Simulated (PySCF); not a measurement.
# How long does B3LYP take for C4H7ClSi?

C4H7ClSi (SMILES [SiH3]C1C=C(Cl)C1) has 13 atoms, and is taken here as neutral and with spin multiplicity 1. An NMR calculation at the B3LYP/pcSseg-1 level (151 basis functions) needed 22 s in PySCF, on 1 thread of an Arm Neoverse N1.

Neighbour distances include: C–Cl 1.71 Å, Si–C 1.89 Å, C–C 1.34 to 1.57 Å, Si–H 1.50 Å. NMR calculations, run with PySCF 2.14.0 (with in-house routines). Settings: pcSseg-1 (151 functions); density fitting. Each run used 1 thread of an Arm Neoverse N1.

| Method | Mean C shielding (ppm) | Mean H shielding (ppm) | HOMO–LUMO gap (eV) | Wall time |
| --- | --- | --- | --- | --- |
| KT3 | 99.6 | 27.73 | 4.96 | 31 s |
| PBE | 92.8 | 27.53 | 4.88 | 29 s |
| B3LYP | 90.8 | 27.83 | 6.52 | 22 s |
| CAM-B3LYP | 93.7 | 27.79 | 9.38 | 28 s |
| PBE0 | 97.1 | 27.65 | 6.96 | 20 s |

On like hardware and at like settings, PBE0 took about 0.69 times as long as PBE. A ratio under one can come from fewer iterations or a quieter host.

Times are wall-clock times, each measured once on a shared host, where other jobs can slow it. The results hold for the settings shown, and need not be converged.
